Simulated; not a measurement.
Timings for CH3ClOS2W: PBE, CCSD(T) and more

CH3ClOS2W has 9 atoms, and is taken here with a charge of +1 and with spin multiplicity 2. A run at the CCSD(T)/def2-TZVPP level (286 basis functions) finished in 47 s, on one NVIDIA H100 GPU and 2 threads of an AMD EPYC 7R13 (Zen 3). Every run below took under a minute.

Neighbour distances include: W–Cl 2.26 Å, W–S 2.12 Å, W–O 1.83 Å, C–O 1.40 Å. Single points, run with an electronic-structure code. Settings: unrestricted; core potential. Each run used one NVIDIA H100 GPU and 2 threads of an AMD EPYC 7R13 (Zen 3).

Method     Basis                       Energy (hartree)  Correlation energy (hartree)  Wall time  Notes
PBE-D4     def2-TZVPP (286 functions)  −1438.20087       –                             4.2 s
r²SCAN-D4  def2-TZVPP (286 functions)  −1438.69570       –                             6.5 s
B3LYP-D4   def2-TZVPP (286 functions)  −1438.87521       –                             3.9 s
PBE0-D4    def2-TZVPP (286 functions)  −1438.22436       –                             5.5 s
ωB97M-V    def2-TZVPP (286 functions)  −1438.56778       –                             9.5 s
B2PLYP     def2-TZVPP (286 functions)  −1438.20972       –                             5.5 s      17 frozen orbitals
MP2        def2-QZVPP (495 functions)  −1436.95672       −1.52539                      15 s       17 frozen orbitals
CCSD(T)    def2-TZVPP (286 functions)  −1436.87986       −1.49092                      47 s       17 frozen orbitals

No ratio to PBE-D4/def2-TZVPP is drawn for the higher levels, because of different settings or searches for a lower state. ⟨S²⟩ of the unrestricted determinant reaches 1.14, against 0.75 for a pure spin state.

The CCSD(T)/def2-TZVPP run was launched with:
    dft run in.yaml --threads 2 --pin off --events-out ev --progress --plain --max-ram 32768MiB --backend cuda --devices 0, --max-vram 18GiB

Times are wall-clock times, each measured once on a shared host, where other jobs can slow it. Other jobs may have used the GPU too. The program was a development build of December 2026, and later builds may differ in speed. Unless noted, its times include a search for a lower state from other starts. The results hold for the settings shown, and need not be converged.
